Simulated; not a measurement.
# GeSiN at 10 levels of theory: results, times and hardware

GeSiN has 3 atoms, and is taken here with a charge of +1 and with spin multiplicity 3, which need not be its ground state. A run at the RPA@PBE/cc-pVTZ level (107 basis functions) needed 4.5 s, on one NVIDIA H100 GPU and 2 threads of an AMD EPYC 7R13 (Zen 3).

Neighbour distances: Ge–N 1.72 Å, Si–N 1.64 Å. Single points, run with an electronic-structure code.

| Method | Basis | Energy (hartree) | Correlation energy (hartree) | Wall time | Hardware | Notes |
| --- | --- | --- | --- | --- | --- | --- |
| LDA | cc-pVTZ (107 functions) | −2416.18396 | – | 3.6 s | 1 × NVIDIA H100 + 2 threads, AMD EPYC 7R13 (Zen 3) | unrestricted |
| PBE | cc-pVTZ (107 functions) | −2420.41469 | – | 4.9 s | 1 × NVIDIA H100 + 2 threads, AMD EPYC 7R13 (Zen 3) | unrestricted |
| r²SCAN | cc-pVTZ (107 functions) | −2420.86100 | – | 5.5 s | 1 × NVIDIA H100 + 2 threads, AMD EPYC 7R13 (Zen 3) | unrestricted |
| HF | cc-pVTZ (107 functions) | −2418.47165 | – | 18 s | 1 thread, AMD EPYC 7R13 (Zen 3) | unrestricted |
| B3LYP | cc-pVTZ (107 functions) | −2420.99055 | – | 3.0 s | 1 × NVIDIA H100 + 2 threads, AMD EPYC 7R13 (Zen 3) | unrestricted |
| PBE0 | cc-pVTZ (107 functions) | −2420.47405 | – | 2.9 s | 1 × NVIDIA H100 + 2 threads, AMD EPYC 7R13 (Zen 3) | unrestricted |
| ωB97M-V | cc-pVTZ (107 functions) | −2420.77311 | – | 6.5 s | 1 × NVIDIA H100 + 2 threads, AMD EPYC 7R13 (Zen 3) | unrestricted |
| B2PLYP | cc-pVTZ (107 functions) | −2420.35873 | – | 3.2 s | 1 × NVIDIA H100 + 2 threads, AMD EPYC 7R13 (Zen 3) | 20 frozen orbitals; unrestricted |
| MP2 | cc-pVDZ (59 functions) | −2418.63484 | −0.27276 | 1.1 s | 1 thread, Arm Neoverse V1 | 20 frozen orbitals; restricted open-shell; no search from other starts |
| RPA@PBE | cc-pVTZ (107 functions) | −2419.00193 | −0.60418 | 4.5 s | 1 × NVIDIA H100 + 2 threads, AMD EPYC 7R13 (Zen 3) | 20 frozen orbitals; unrestricted |

No ratio to PBE/cc-pVTZ is drawn for the higher levels, because of different hardware or settings or searches for a lower state.

The RPA@PBE/cc-pVTZ run was launched with `dft run in.yaml --threads 2 --pin off --events-out ev --progress --plain --max-ram 24576MiB --backend cuda --devices 0, --max-vram 18GiB`.

Each time is the wall time of a single run on a host shared with other jobs, which makes it rough. Other jobs may have used the GPU too. The program was a development build of December 2026, and later builds may differ in speed. Unless noted, its times include a search for a lower state from other starts. Results belong to these settings; their convergence is not shown here.
